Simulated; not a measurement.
# C5H5NO at 8 levels of theory: results, times and hardware

C5H5NO has 12 atoms, and is taken here with a charge of +1 and with spin multiplicity 2. A run at the CCSD(T)/def2-TZVPP level (287 basis functions) took 28 s, on one NVIDIA H100 GPU and 2 threads of an AMD EPYC 7R13 (Zen 3). Every run below took under a minute.

Neighbour distances include: C–O 1.21 Å, C–N 1.35 to 1.37 Å, C–C 1.38 to 1.44 Å, N–H 1.01 Å. Single points, run with an electronic-structure code. Settings: unrestricted. Each run used one NVIDIA H100 GPU and 2 threads of an AMD EPYC 7R13 (Zen 3).

| Method | Basis | Energy (hartree) | Correlation energy (hartree) | Wall time | Notes |
| --- | --- | --- | --- | --- | --- |
| PBE-D4 | def2-TZVPP (287 functions) | −322.93721 | – | 14 s |  |
| r²SCAN-D4 | def2-TZVPP (287 functions) | −323.13832 | – | 15 s |  |
| B3LYP-D4 | def2-TZVPP (287 functions) | −323.32938 | – | 7.5 s |  |
| PBE0-D4 | def2-TZVPP (287 functions) | −322.94720 | – | 9.0 s |  |
| ωB97M-V | def2-TZVPP (287 functions) | −323.19741 | – | 14 s |  |
| B2PLYP | def2-TZVPP (287 functions) | −323.05033 | – | 11 s | 7 frozen orbitals |
| MP2 | def2-QZVPP (549 functions) | −322.63111 | −1.21014 | 13 s | 7 frozen orbitals |
| CCSD(T) | def2-TZVPP (287 functions) | −322.64513 | −1.23788 | 28 s | 7 frozen orbitals |

No ratio to PBE-D4/def2-TZVPP is drawn for the higher levels, because of different settings or searches for a lower state. ⟨S²⟩ of the unrestricted determinant reaches 1.05, against 0.75 for a pure spin state.

The CCSD(T)/def2-TZVPP run was launched with `dft run in.yaml --threads 2 --pin off --events-out ev --progress --plain --max-ram 22528MiB --backend cuda --devices 0, --max-vram 18GiB`.

Each time is the wall time of a single run on a shared host, where other jobs can slow it. Other jobs may have used the GPU too. The program was a development build of December 2026, and later builds may differ in speed. Unless noted, its times include a search for a lower state from other starts. The results hold for the settings shown, and need not be converged.
